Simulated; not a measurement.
# The cost of calculations on C2H7BN2

C2H7BN2 (SMILES NB1CNC1) has 12 atoms, and is taken here as neutral and with spin multiplicity 3, which need not be its ground state. A run at the CCSD(T)/cc-pVDZ level (105 basis functions) needed 2.6 min, on 1 thread of an Intel Xeon Platinum 8488C (Sapphire Rapids). Every run below took under five minutes.

Neighbour distances include: C–N 1.48 Å, B–N 1.38 Å, B–C 1.59 Å, N–H 1.01 Å. Single points, computed with an electronic-structure code. Settings: unrestricted. Hardware for each run: 1 thread of an Intel Xeon Platinum 8488C (Sapphire Rapids).

| Method | Basis | Energy (hartree) | Correlation energy (hartree) | Wall time | Notes |
| --- | --- | --- | --- | --- | --- |
| PBE | cc-pVDZ (105 functions) | −214.32465 | – | 15 s |  |
| revPBE | cc-pVDZ (105 functions) | −214.54491 | – | 15 s |  |
| HF | cc-pVDZ (105 functions) | −213.20893 | – | 11 s |  |
| B3LYP | 6-31G* (89 functions) | −214.57707 | – | 17 s |  |
| MP2 | cc-pVDZ (105 functions) | −213.88513 | −0.67620 | 14 s | 5 frozen orbitals |
| CCSD(T) | cc-pVDZ (105 functions) | −213.96769 | −0.75875 | 2.6 min | 5 frozen orbitals |

No ratio to PBE/cc-pVDZ is drawn for B3LYP/6-31G*, MP2/cc-pVDZ or CCSD(T)/cc-pVDZ, because of different settings or searches for a lower state. MP2/cc-pVDZ gives 89 % of the correlation energy of CCSD(T)/cc-pVDZ.

The CCSD(T)/cc-pVDZ run was launched with `dft run input.yaml --threads 1 --pin off --max-ram 2610MiB --events-out events.jsonl --progress --plain --runs-dir runs`.

Each time is the wall time of a single run on a shared host, where other jobs can slow it. The program was a development build of December 2026, and later builds may differ in speed. Unless noted, its times include a search for a lower state from other starts. The results hold for the settings shown, and need not be converged.
